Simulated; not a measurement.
# The cost of calculations on Cu2Br4

Cu2Br4 has 6 atoms, and is taken here with a charge of +1 and with spin multiplicity 4, which need not be its ground state. A run at the PBE0-D4/def2-SVP level (190 basis functions) needed 39 s, on 4 threads of an Arm Neoverse V2. Every run below took under a minute.

Neighbour distances: Cu–Br 2.25 to 2.40 Å, Cu–Cu 3.28 Å. Single points, computed with an electronic-structure code. Settings: def2-SVP (190 functions); unrestricted; no search from other starts. Each run used 4 threads of an Arm Neoverse V2.

| Method | Energy (hartree) | Wall time | Notes |
| --- | --- | --- | --- |
| PBE-D4 | −13573.78754 | 9.0 s | started from an earlier run |
| r²SCAN-D4 | −13575.76920 | 21 s | started from an earlier run |
| PBE0-D4 | −13574.11099 | 39 s |  |

No ratio to PBE-D4 is drawn for r²SCAN-D4 or PBE0-D4, because of different settings or a start from an earlier run.

The PBE0-D4 run was launched with `dft run in.yaml --threads 4 --pin off --events-out ev --progress --plain --max-ram 4787MiB`.

Each time is the wall time of a single run on a shared host, where other jobs can slow it. The program was a development build of December 2026, and later builds may differ in speed. Results belong to these settings; their convergence is not shown here.
